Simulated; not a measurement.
BH4O2Cl: results and run times by method

BH4O2Cl has 8 atoms, and is taken here as neutral and with spin multiplicity 1. A run at the CCSD(T)/def2-TZVPP level (191 basis functions) finished in 74 s, on 2 threads of an Arm Neoverse V1. Every run below took under five minutes.

Neighbour distances include: B–Cl 2.24 Å, B–O 1.35 to 1.36 Å, Cl–H 1.65 Å, O–H 0.96 Å. The geometry comes from a search for a transition state. Single points, computed with an electronic-structure code. Each run used 2 threads of an Arm Neoverse V1.

Method     Basis                       Energy (hartree)  Correlation energy (hartree)  HOMO–LUMO gap (eV)  Wall time  Notes
BLYP-D4    def2-TZVPP (191 functions)  −638.02263        –                             –                   2.1 s
PBE-D4     def2-TZVPP (191 functions)  −637.67290        –                             –                   2.1 s
B97M-V     def2-TZVPP (191 functions)  −637.89888        –                             –                   9.0 s
r²SCAN-D4  def2-TZVPP (191 functions)  −637.93901        –                             –                   4.4 s
HF         STO-3G (28 functions)       −628.92469        –                             –                   0.10 s
B3LYP-D4   def2-TZVPP (191 functions)  −638.08517        –                             –                   2.9 s
PBE0-D4    def2-TZVPP (191 functions)  −637.71110        –                             8.75                3.0 s
ωB97M-V    def2-TZVPP (191 functions)  −637.96606        –                             –                   9.5 s
B2PLYP     def2-TZVPP (191 functions)  −637.79869        –                             –                   5.5 s      8 frozen orbitals
MP2        def2-QZVPP (361 functions)  −637.26960        −0.88056                      –                   19 s       8 frozen orbitals
RPA@PBE    def2-TZVPP (191 functions)  −637.60037        −1.28255                      –                   4.8 s      8 frozen orbitals
CCSD(T)    def2-TZVPP (191 functions)  −637.23886        −0.87133                      –                   74 s       8 frozen orbitals

With matching settings and hardware, B2PLYP/def2-TZVPP took about 2.6 times as long as PBE-D4/def2-TZVPP, RPA@PBE/def2-TZVPP about 2.3 times and CCSD(T)/def2-TZVPP about 35 times. No ratio to PBE-D4/def2-TZVPP is drawn for MP2/def2-QZVPP, since the runs differ in settings.

The CCSD(T)/def2-TZVPP run was launched with:
    dft run in.yaml --threads 2 --pin off --events-out ev --progress --plain --max-ram 4352MiB

Times are wall-clock times, each measured once on a host shared with other jobs, which makes it rough. The program was a development build of December 2026, and later builds may differ in speed. Unless noted, its times include a search for a lower state from other starts. Results belong to these settings; their convergence is not shown here.
